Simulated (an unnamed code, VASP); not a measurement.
# What r²SCAN cost for WRhP3

The system is a crystal of composition WRhP3. A relaxation of cell and atoms at the r²SCAN+rVV10 level (10 atoms, 6×6×6 k mesh) took 3.8 h in VASP, with 1 MPI rank on an Intel Xeon.

Starting cell: 10 atoms, space group Imma, edges of 6.192 Å, angles of 103.8°, 97.4° and 129.3°, 16.56 Å³ per atom. Relaxation of cell and atoms, computed with VASP 6.6.1. Settings: plane waves to 550 eV with PAW (P, Rh_pv, W_sv); a 6×6×6 k mesh; no spin polarisation. r²SCAN+rVV10 took 3.8 h with 1 MPI rank on an Intel Xeon. Result: relaxed volume 16.74 Å³/atom, no gap.

The time of r²SCAN+rVV10 includes a first relaxation with PBE, which took 42 min.

Starting cell: 10 atoms, space group Imma, edges of 7.056 Å, angles of 120.1°, 90.1° and 119.9°, 24.86 Å³ per atom. Relaxation of cell and atoms, computed with the unnamed code. Settings: plane waves to 420 eV with PAW; a 4×4×4 k mesh; no spin polarisation; PBEsol. Result: relaxed volume 16.56 Å³/atom, no gap.

Each step of the r²SCAN+rVV10 run was launched with `mpirun -np 1 vasp_std > vasp.out`.

Times are wall-clock times, each measured once on a host shared with other jobs, which makes it rough. The unnamed code was a development build of December 2026. Results belong to these settings; their convergence is not shown here.
